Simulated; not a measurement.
# How long does r²SCAN take for GaBSiH4O2?

GaBSiH4O2 (SMILES [H+].[SiH3][O+]=B[O+]=[Ga-3]) has 9 atoms, and is taken here as neutral and with spin multiplicity 1. A run at the r²SCAN-D4/def2-SVP level (112 basis functions) needed 1.1 s, on 2 threads of an Intel Xeon 6975P-C (Granite Rapids).

Neighbour distances: Ga–O 2.20 Å, Si–O 1.65 Å, B–O 1.22 to 1.26 Å, Si–H 1.45 to 1.46 Å. No bond of normal length joins GaBSiH3O2 and H, which come within 2.12 Å. Single points, run with an electronic-structure code. Hardware for each run: 2 threads of an Intel Xeon 6975P-C (Granite Rapids).
- r²SCAN-D4 (def2-SVP, 112 functions; no search from other starts): 1.1 s; energy −2391.53583 hartree, HOMO–LUMO gap 3.17 eV
- HF (STO-3G, 46 functions): 0.79 s; energy −2360.85518 hartree

No cost ratio is given, since the runs differ in settings.

The r²SCAN-D4/def2-SVP run was launched with `dft run input.yaml --threads 2 --pin off --max-ram 4350MiB --events-out events.jsonl --progress --plain --runs-dir runs`.

Each time is the wall time of a single run on a shared host, where other jobs can slow it. The program was a development build of December 2026, and later builds may differ in speed. Unless noted, its times include a search for a lower state from other starts. The results hold for the settings shown, and need not be converged.
